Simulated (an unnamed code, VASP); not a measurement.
W7C7 at 2 levels of theory: results, times and hardware

The system is a slab of composition W7C7. A relaxation of the atoms at the r²SCAN level (14 atoms, 13×9×1 k mesh) needed 36 min in the unnamed code, on 2 threads of an Arm Neoverse N1.

Starting cell: 14 atoms, edges of 2.912, 4.065 and 26.622 Å, angles of 90°, 90° and 111°. Relaxation of the atoms, run with the unnamed code. Further output: fields on a grid. Settings: plane waves to 500 eV with PAW; a 13×9×1 k mesh; no spin polarisation. r²SCAN took 36 min on 2 threads of an Arm Neoverse N1. Result: no gap.

Another structure of this composition: 14 atoms, edges of 2.850, 5.058 and 22.761 Å, angles of 90°. Single point with forces and stress, run with VASP 6.6.1. Settings: plane waves to 520 eV with PAW (C, W_sv); a 22×12×1 k mesh; no spin polarisation; PBE with 1 MPI rank on an Intel Xeon. Result: no gap, largest force 0.053 eV/Å.

The r²SCAN run was launched with:
    dft run input.yaml --threads 2 --pin off --max-ram 5120MiB --backend cpu --events-out ev --progress --plain --runs-dir out

Each time is the wall time of a single run on a shared host, where other jobs can slow it. The unnamed code was a development build of December 2026, and later builds may differ in speed. The results hold for the settings shown, and need not be converged.
